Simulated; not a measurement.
# Sr8Zr7TaO24 at 2 levels of theory: results, times and hardware

The system is a supercell of composition Sr8Zr7TaO24. A run at the HSE06 level (40 atoms, 1×1×1 shifted k mesh) needed 3.8 min, on 7 threads of an Arm Neoverse V2. Every run below took under five minutes.

Starting cell: 40 atoms, edges of 8.260 Å, angles of 90°, 14.09 Å³ per atom. Relaxation of the atoms, computed with an electronic-structure code. Further output: populations. Settings: plane waves to 420 eV with PAW; a 1×1×1 shifted k mesh; spin-polarised; symmetry off. PBEsol took 2.1 min on 7 threads of an Arm Neoverse V2. Result: gap 0.14 eV, net moment 1.00 μB.

Cell: 40 atoms, edges of 8.260 Å, angles of 90°, 14.09 Å³ per atom. Its atoms' positions may differ from those above. Single point with forces, populations and analysis of states, run with an electronic-structure code. Settings: plane waves to 420 eV with PAW; a 1×1×1 shifted k mesh; spin-polarised; symmetry off. HSE06 took 3.8 min on 7 threads of an Arm Neoverse V2. Result: gap 0.94 eV, largest force 0.533 eV/Å, net moment 1.00 μB.

The forces show that the atoms are well away from equilibrium.

The HSE06 run was launched with `dft run in.yaml --threads 7 --pin off --max-ram 13300MiB --runs-dir r --events-out ev --progress --plain`.

Each time is the wall time of a single run on a host shared with other jobs, which makes it rough. The program was a development build of December 2026, and later builds may differ in speed. With spin, its times can include a search for a lower state. Gaps lie between the cell's highest filled and lowest empty level on the k mesh. The 1×1×1 mesh is coarse, and a denser one would cost more. Results belong to these settings; their convergence is not shown here.
